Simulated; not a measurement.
# How long does r²SCAN take for SbN2H4OCl?

SbN2H4OCl (SMILES [NH]=[Sb]([NH2])([OH])[Cl]) has 9 atoms, and is taken here as neutral and with spin multiplicity 1. A run at the r²SCAN-D4/def2-SVP level (106 basis functions) finished in 2.5 s, on 2 threads of an Arm Neoverse V2.

Neighbour distances include: Sb–Cl 2.32 Å, Sb–O 1.90 Å, Sb–N 1.86 to 1.99 Å, O–H 0.96 Å. Single points, run with an electronic-structure code. Each run used 2 threads of an Arm Neoverse V2.

| Method | Basis | Energy (hartree) | HOMO–LUMO gap (eV) | Wall time | Notes |
| --- | --- | --- | --- | --- | --- |
| r²SCAN-D4 | def2-SVP (106 functions) | −887.21583 | 3.59 | 2.5 s | no search from other starts; core potential |
| HF | STO-3G (55 functions) | −6889.49754 | – | 0.52 s |  |

No cost ratio is given, since the runs differ in settings.

The r²SCAN-D4/def2-SVP run was launched with `dft run input.yaml --threads 2 --pin off --max-ram 4350MiB --events-out events.jsonl --progress --plain --runs-dir runs`.

Each time is the wall time of a single run on a shared host, where other jobs can slow it. The program was a development build of December 2026, and later builds may differ in speed. Unless noted, its times include a search for a lower state from other starts. Results belong to these settings; their convergence is not shown here.
